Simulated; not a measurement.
# The cost of calculations on C2H10AlBSi

C2H10AlBSi has 15 atoms, and is taken here as neutral and with spin multiplicity 1. A run at the r²SCAN-D4/def2-SVP level (128 basis functions) needed 2.6 s, on 2 threads of an Intel Xeon Platinum 8259CL (Cascade Lake). Every run below took under ten seconds.

Neighbour distances include: Si–C 1.90 Å, Al–C 1.99 to 2.03 Å, Al–B 2.50 Å, B–C 1.52 Å. Single points, computed with an electronic-structure code. Hardware for each run: 2 threads of an Intel Xeon Platinum 8259CL (Cascade Lake).
- r²SCAN-D4 (def2-SVP, 128 functions; no search from other starts): 2.6 s; energy −638.61040 hartree, HOMO–LUMO gap 4.19 eV
- HF (STO-3G, 43 functions): 0.34 s; energy −629.64803 hartree

No ratio is drawn from the two times, since the runs differ in settings.

The r²SCAN-D4/def2-SVP run was launched with `dft run input.yaml --threads 2 --pin off --max-ram 5220MiB --events-out events.jsonl --progress --plain --runs-dir runs`.

Times are wall-clock times, each measured once on a shared host, where other jobs can slow it. The times of the program are those of a development build of December 2026. Unless noted, its times include a search for a lower state from other starts. The results hold for the settings shown, and need not be converged.
